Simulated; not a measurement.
# Timings for CH5AlO: r²SCAN and ωB97X-V

CH5AlO (SMILES [CH2]1[OH+][AlH2-]1) has 8 atoms, and is taken here as neutral and with spin multiplicity 3, which need not be its ground state. A run at the ωB97X-V/def2-mTZVPP level (90 basis functions) needed 7.5 s, on 2 threads of an Arm Neoverse V2. Every run below took under a minute.

Neighbour distances include: Al–O 1.82 Å, Al–C 2.00 Å, C–O 1.52 Å, Al–H 1.54 Å. Single point, computed with an electronic-structure code. Settings: def2-SVP (71 functions); unrestricted; no search from other starts. r²SCAN-D4 took 19 s on 1 thread of an Intel Xeon at 2.5 GHz (Skylake/Cascade Lake). Result: energy −358.25684 hartree.

A busy host probably lengthened the run of r²SCAN-D4.

Another geometry was used too. Neighbour distances include: Al–O 2.20 Å, Al–C 2.18 Å, C–O 1.70 Å, Al–H 1.77 to 1.78 Å. The geometry need not be a minimum. Single point with forces, computed with an electronic-structure code. Settings: def2-mTZVPP (90 functions); unrestricted; density fitting. ωB97X-V took 7.5 s on 2 threads of an Arm Neoverse V2. Result: energy −358.46894 hartree, dipole 1.61 D.

The ωB97X-V/def2-mTZVPP run was launched with `dft run in.yaml --threads 2 --pin off --events-out ev --progress --plain --max-ram 4352MiB`.

Times are wall-clock times, each measured once on a host shared with other jobs, which makes it rough. The program was a development build of December 2026, and later builds may differ in speed. Unless noted, its times include a search for a lower state from other starts. Results belong to these settings; their convergence is not shown here.
